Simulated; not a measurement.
# Timings for CHF2OS: r²SCAN, CCSD(T) and more

CHF2OS (SMILES F[C+](F)OS) has 6 atoms, and is taken here with a charge of +1 and with spin multiplicity 1. A run at the CCSD(T)/def2-SVP level (79 basis functions) took 6.6 s, on 1 thread of an AMD EPYC 7R43 (Zen 3).

Neighbour distances: S–O 1.77 Å, C–F 1.25 to 1.26 Å, C–O 1.23 Å, S–H 1.36 Å. Single points, run with an electronic-structure code. Each one ran with 1 thread of an AMD EPYC 7R43 (Zen 3).

| Method | Basis | Energy (hartree) | Correlation energy (hartree) | Wall time | Notes |
| --- | --- | --- | --- | --- | --- |
| MP2 | def2-TZVPP (180 functions) | −710.54985 | −1.02492 | 5.1 s | 9 frozen orbitals |
| CCSD(T) | def2-SVP (79 functions) | −709.82834 | −0.83604 | 6.6 s | 9 frozen orbitals |

No cost ratio is given, since the runs differ in settings.

Another geometry was used too. Neighbour distances: S–O 1.70 Å, C–F 1.28 Å, C–O 1.24 Å, S–H 1.35 Å. Single point, computed with an electronic-structure code. Settings: def2-SVP (79 functions); no search from other starts. r²SCAN-D4 took 1.9 s on 1 thread of an AMD EPYC 7R43 (Zen 3). Result: energy −710.90050 hartree.

The CCSD(T)/def2-SVP run was launched with `dft run input.yaml --threads 1 --pin off --max-ram 2610MiB --events-out events.jsonl --progress --plain --runs-dir runs`.

Each time is the wall time of a single run on a shared host, where other jobs can slow it. The times of the program are those of a development build of December 2026. Unless noted, its times include a search for a lower state from other starts. The results hold for the settings shown, and need not be converged.
